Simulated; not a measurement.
C4H7AgN2S at 9 levels of theory: results, times and hardware

C4H7AgN2S has 15 atoms, and is taken here as neutral and with spin multiplicity 1. A run at the RPA@PBE/def2-TZVP level (305 basis functions) needed 16 s, on 4 threads of an Arm Neoverse V2, building on an earlier run. Every run below took under a minute.

Neighbour distances include: Ag–S 2.30 Å, Ag–N 2.13 Å, C–S 1.84 Å, N–N 1.34 Å. Single points, run with an electronic-structure code. Settings: no search from other starts. Each one ran with 4 threads of an Arm Neoverse V2.

Method      Basis                      Energy (hartree)  Correlation energy (hartree)  HOMO–LUMO gap (eV)  Dipole (D)  Wall time  Notes
PBE-D4      def2-TZVP (305 functions)  −810.99291        –                             2.03                8.48        4.8 s      core potential; started from an earlier run; also forces
r²SCAN-D4   def2-TZVP (305 functions)  −811.33838        –                             2.33                –           8.5 s      core potential; started from an earlier run
HF          STO-3G (73 functions)      −5800.91693       –                             9.59                –           0.60 s
HSE06-D4    def2-TZVP (305 functions)  −810.99187        –                             3.21                –           7.5 s      core potential; started from an earlier run
PBE0-D4     def2-TZVP (305 functions)  −811.01524        –                             3.98                –           7.5 s      core potential; started from an earlier run
r²SCANh-D4  def2-TZVP (305 functions)  −811.30383        –                             3.07                –           12 s       core potential; started from an earlier run
PBE-QIDH    def2-TZVP (305 functions)  −810.73956        –                             –                   –           14 s       11 frozen orbitals; core potential; started from an earlier run
MP2         def2-TZVP (305 functions)  −809.92059        −1.72442                      –                   –           8.0 s      11 frozen orbitals; core potential; started from an earlier run
RPA@PBE     def2-TZVP (305 functions)  −810.68047        −2.57897                      –                   –           16 s       11 frozen orbitals; core potential; started from an earlier run

No ratio to PBE-D4/def2-TZVP is drawn for the higher levels, since the runs differ in settings.

The RPA@PBE/def2-TZVP run was launched with:
    dft run in.yaml --threads 4 --pin off --events-out ev --progress --plain --max-ram 4787MiB

Times are wall-clock times, each measured once on a host shared with other jobs, which makes it rough. The program was a development build of December 2026, and later builds may differ in speed. Results belong to these settings; their convergence is not shown here.
